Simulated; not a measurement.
C4H3ClO2: results and run times by method

C4H3ClO2 (SMILES O=C1CC=C(Cl)O1) has 10 atoms, and is taken here as neutral and with spin multiplicity 1. A run at the CCSD(T)/def2-SVP level (117 basis functions) needed 18 s, on 2 threads of an Intel Xeon. Every run below took under a minute.

Neighbour distances: C–Cl 1.70 Å, C–O 1.19 to 1.40 Å, C–C 1.34 to 1.52 Å, C–H 1.09 to 1.11 Å. Single points, run with an electronic-structure code. Hardware for each run: 2 threads of an Intel Xeon.

Method   Basis                       Energy (hartree)  Correlation energy (hartree)  Wall time  Notes
MP2      def2-TZVPP (270 functions)  −763.82778        −1.27160                      12 s       11 frozen orbitals
CCSD(T)  def2-SVP (117 functions)    −763.12532        −1.08477                      18 s       11 frozen orbitals

No ratio is drawn from the two times, since the runs differ in settings.

Another geometry was used too. Neighbour distances: C–Cl 1.69 Å, C–O 1.19 to 1.37 Å, C–C 1.33 to 1.52 Å, C–H 1.07 to 1.09 Å. Single point, computed with an electronic-structure code. Settings: def2-SVP (117 functions); no search from other starts. r²SCAN-D4 took 2.2 s on 2 threads of an Intel Xeon. Result: energy −764.30097 hartree.

The CCSD(T)/def2-SVP run was launched with:
    dft run input.yaml --threads 2 --pin off --max-ram 4350MiB --events-out events.jsonl --progress --plain --runs-dir runs

Each time is the wall time of a single run on a host shared with other jobs, which makes it rough. The times of the program are those of a development build of December 2026. Unless noted, its times include a search for a lower state from other starts. The results hold for the settings shown, and need not be converged.
